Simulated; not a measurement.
# How long does PBE0 take for SiNH3OClF?

SiNH3OClF has 8 atoms, and is taken here with a charge of +1 and with spin multiplicity 2. A run at the PBE0/def2-TZVPD level (233 basis functions) finished in 45 s, on 1 thread of an Intel Xeon Platinum 8259CL (Cascade Lake).

Neighbour distances include: Si–Cl 2.06 Å, Si–F 1.62 Å, Si–O 1.64 Å, Si–N 1.69 Å. Single point, run with an electronic-structure code. Settings: def2-TZVPD (233 functions); unrestricted. PBE0 took 45 s on 1 thread of an Intel Xeon Platinum 8259CL (Cascade Lake). Result: energy −980.76561 hartree.

Another geometry was used too. Neighbour distances include: Si–Cl 2.10 Å, Si–F 1.61 Å, Si–O 1.59 Å, Si–N 1.72 Å. The geometry need not be a minimum. Single point with forces, computed with an electronic-structure code. Settings: ANO-RCC-VTZP (200 functions); unrestricted. HF took 21 s on 4 threads of an AMD EPYC 7R43 (Zen 3). Result: energy −981.13200 hartree.

The PBE0/def2-TZVPD run was launched with `dft run input.yaml --threads 1 --pin off --max-ram 2610MiB --events-out events.jsonl --progress --plain --runs-dir runs`.

Each time is the wall time of a single run on a shared host, where other jobs can slow it. The program was a development build of December 2026, and later builds may differ in speed. Unless noted, its times include a search for a lower state from other starts. Results belong to these settings; their convergence is not shown here.
